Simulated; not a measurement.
# What r²SCAN and CCSD(T) cost for C4H5N3S

C4H5N3S (SMILES Nc1cnncc1S) has 13 atoms, and is taken here as neutral and with spin multiplicity 1. A run at the CCSD(T)/def2-SVP level (141 basis functions) needed 28 s, on 4 threads of an Arm Neoverse V2. Every run below took under a minute.

Neighbour distances include: C–S 1.79 Å, N–N 1.34 Å, C–N 1.33 to 1.37 Å, C–C 1.40 to 1.42 Å. Single points, run with an electronic-structure code. Each one ran with 4 threads of an Arm Neoverse V2.

| Method | Basis | Energy (hartree) | Correlation energy (hartree) | Wall time | Notes |
| --- | --- | --- | --- | --- | --- |
| MP2 | def2-TZVPP (329 functions) | −716.74947 | −1.41148 | 9.3 s | 12 frozen orbitals |
| CCSD(T) | def2-SVP (141 functions) | −716.07229 | −1.23348 | 28 s | 12 frozen orbitals |

No cost ratio is given, since the runs differ in settings.

Another geometry was used too. Neighbour distances include: C–S 1.78 Å, N–N 1.30 Å, C–N 1.31 to 1.36 Å, C–C 1.39 to 1.41 Å. Single point, computed with an electronic-structure code. Settings: def2-SVP (141 functions); no search from other starts. r²SCAN-D4 took 1.8 s on 4 threads of an Arm Neoverse V2. Result: energy −717.28256 hartree.

The CCSD(T)/def2-SVP run was launched with `dft run input.yaml --threads 4 --pin off --max-ram 7830MiB --events-out events.jsonl --progress --plain --runs-dir runs`.

Each time is the wall time of a single run on a host shared with other jobs, which makes it rough. The times of the program are those of a development build of December 2026. Unless noted, its times include a search for a lower state from other starts. The results hold for the settings shown, and need not be converged.
